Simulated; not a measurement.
# What PBE and PBE0-DH cost for ZnCl4

ZnCl4 has 5 atoms, and is taken here with a charge of −2 and with spin multiplicity 3, which need not be its ground state. A run at the PBE0-DH/cc-pVDZ level (115 basis functions) needed 79 s, on 2 threads of an Arm Neoverse V2. Every run below took under five minutes.

Neighbour distances: Zn–Cl 2.35 Å. Single points, computed with an electronic-structure code. Settings: unrestricted; no search from other starts. Hardware for each run: 2 threads of an Arm Neoverse V2.

| Method | Basis | Energy (hartree) | Wall time | Notes |
| --- | --- | --- | --- | --- |
| PBE-D4 | def2-TZVPD (235 functions) | −3619.33774 | 47 s | started from an earlier run |
| r²SCAN-D4 | def2-TZVPD (235 functions) | −3620.21238 | 2.5 min | started from an earlier run |
| PBE0-D4 | def2-TZVPD (235 functions) | −3619.48168 | 2.7 min |  |
| PBE0-DH | cc-pVDZ (115 functions) | −3619.24696 | 79 s | 25 frozen orbitals; also forces |

No ratio to PBE-D4/def2-TZVPD is drawn for r²SCAN-D4/def2-TZVPD, PBE0-D4/def2-TZVPD or PBE0-DH/cc-pVDZ, because of different settings or a start from an earlier run. The highest filled level lies above zero in at least one run, where the extra charge is then held only by the finite basis.

The PBE0-DH/cc-pVDZ run was launched with `dft run in.yaml --threads 2 --pin off --events-out ev --progress --plain --max-ram 4352MiB`.

Each time is the wall time of a single run on a host shared with other jobs, which makes it rough. The program was a development build of December 2026, and later builds may differ in speed. The results hold for the settings shown, and need not be converged.
